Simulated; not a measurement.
How long does CCSD(T) take for CH6AlClSi?

CH6AlClSi (SMILES [CH3][AlH][SiH2]Cl) has 10 atoms, and is taken here as neutral and with spin multiplicity 1. A run at the CCSD(T)/def2-TZVPP level (241 basis functions) took 9.3 min, on 2 threads of an AMD EPYC. Every run below took under ten minutes.

Neighbour distances include: Si–Cl 2.08 Å, Al–Si 2.47 Å, Al–C 1.95 Å, Si–H 1.49 Å. Single points, computed with an electronic-structure code. Each run used 2 threads of an AMD EPYC.

Method      Basis                       Energy (hartree)  Correlation energy (hartree)  HOMO–LUMO gap (eV)  Dipole (D)  Wall time  Notes
BLYP-D4     def2-TZVPP (241 functions)  −1033.90421       –                             3.54                –           6.5 s
revPBE-D4   def2-TZVPP (241 functions)  −1033.73264       –                             3.61                –           5.5 s
B97M-V      def2-TZVPP (241 functions)  −1033.67700       –                             3.91                –           20 s
r²SCAN-D4   def2-TZVPP (241 functions)  −1033.81343       –                             4.04                1.70        12 s       also forces
HSE06-D4    def2-TZVPP (241 functions)  −1033.46579       –                             4.65                –           11 s
PBE0-D4     def2-TZVPP (241 functions)  −1033.48955       –                             5.41                –           9.6 s
r²SCAN0-D4  def2-TZVPP (241 functions)  −1033.80056       –                             5.70                –           13 s
PBE-QIDH    def2-TZVPP (241 functions)  −1033.22021       –                             –                   –           17 s       16 frozen orbitals
MP2         def2-QZVPP (447 functions)  −1032.44960       −0.61573                      –                   –           59 s       16 frozen orbitals
RPA@PBE     def2-TZVPP (241 functions)  −1032.78039       −1.02885                      –                   –           13 s       16 frozen orbitals
CCSD(T)     def2-TZVPP (241 functions)  −1032.45798       −0.65487                      –                   –           9.3 min    16 frozen orbitals

With matching settings and hardware, PBE-QIDH/def2-TZVPP took about 2.5 times as long as BLYP-D4/def2-TZVPP, RPA@PBE/def2-TZVPP about 2.0 times and CCSD(T)/def2-TZVPP about 86 times. No ratio to BLYP-D4/def2-TZVPP is drawn for r²SCAN-D4/def2-TZVPP or MP2/def2-QZVPP, since the runs differ in settings.

The CCSD(T)/def2-TZVPP run was launched with:
    dft run in.yaml --threads 2 --pin off --events-out ev --progress --plain --max-ram 4352MiB

Each time is the wall time of a single run on a shared host, where other jobs can slow it. The times of the program are those of a development build of December 2026. Unless noted, its times include a search for a lower state from other starts. Results belong to these settings; their convergence is not shown here.
